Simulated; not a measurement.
# How long does CCSD(T) take for C2H7OY?

C2H7OY has 11 atoms, and is taken here as neutral and with spin multiplicity 3, which need not be its ground state. A run at the CCSD(T)/def2-SVP level (108 basis functions) took 76 s, on 2 threads of an Arm Neoverse V1. Every run below took under five minutes.

Neighbour distances: Y–O 1.98 Å, Y–C 2.45 Å, O–H 0.96 Å, C–H 1.10 Å. Single points, computed with an electronic-structure code. Settings: unrestricted; core potential. Each run used 2 threads of an Arm Neoverse V1.

| Method | Basis | Energy (hartree) | Correlation energy (hartree) | Wall time | Notes |
| --- | --- | --- | --- | --- | --- |
| MP2 | def2-TZVPP (247 functions) | −193.43162 | −0.85028 | 35 s | 3 frozen orbitals |
| CCSD(T) | def2-SVP (108 functions) | −193.11266 | −0.72839 | 76 s | 3 frozen orbitals |

No ratio is drawn from the two times, since the runs differ in settings. The T1 diagnostic reaches 0.055, so coupled cluster is less dependable here than usual.

Another geometry was used too. Neighbour distances: Y–O 2.00 Å, Y–C 2.36 Å, O–H 0.96 Å, C–H 1.11 Å. Single point, run with an electronic-structure code. Settings: def2-TZVPD (217 functions); unrestricted; core potential. PBE0 took 16 s on 2 threads of an Arm Neoverse V1. Result: energy −193.76870 hartree.

The CCSD(T)/def2-SVP run was launched with `dft run input.yaml --threads 2 --pin off --max-ram 5220MiB --events-out events.jsonl --progress --plain --runs-dir runs`.

Each time is the wall time of a single run on a shared host, where other jobs can slow it. The program was a development build of December 2026, and later builds may differ in speed. Unless noted, its times include a search for a lower state from other starts. Results belong to these settings; their convergence is not shown here.
